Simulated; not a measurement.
# C2H6BeGe: results and run times by method

C2H6BeGe (SMILES [BeH][Ge][CH2]C) has 10 atoms, and is taken here as neutral and with spin multiplicity 3, which need not be its ground state. A run at the r²SCAN-D4/def2-SVP level (99 basis functions) took 3.9 s, on 2 threads of an Arm Neoverse V1. Every run below took under ten seconds.

Neighbour distances include: Ge–C 2.04 Å, Be–Ge 2.12 Å, C–C 1.52 Å, C–H 1.09 Å. Single points, run with an electronic-structure code. Settings: unrestricted. Each one ran with 2 threads of an Arm Neoverse V1.

| Method | Basis | Energy (hartree) | Wall time | Notes |
| --- | --- | --- | --- | --- |
| r²SCAN-D4 | def2-SVP (99 functions) | −2171.09128 | 3.9 s | no search from other starts |
| HF | STO-3G (39 functions) | −2144.44839 | 0.36 s |  |

No cost ratio is given, since the runs differ in settings.

The r²SCAN-D4/def2-SVP run was launched with `dft run input.yaml --threads 2 --pin off --max-ram 4350MiB --events-out events.jsonl --progress --plain --runs-dir runs`.

Each time is the wall time of a single run on a shared host, where other jobs can slow it. The times of the program are those of a development build of December 2026. Unless noted, its times include a search for a lower state from other starts. Results belong to these settings; their convergence is not shown here.
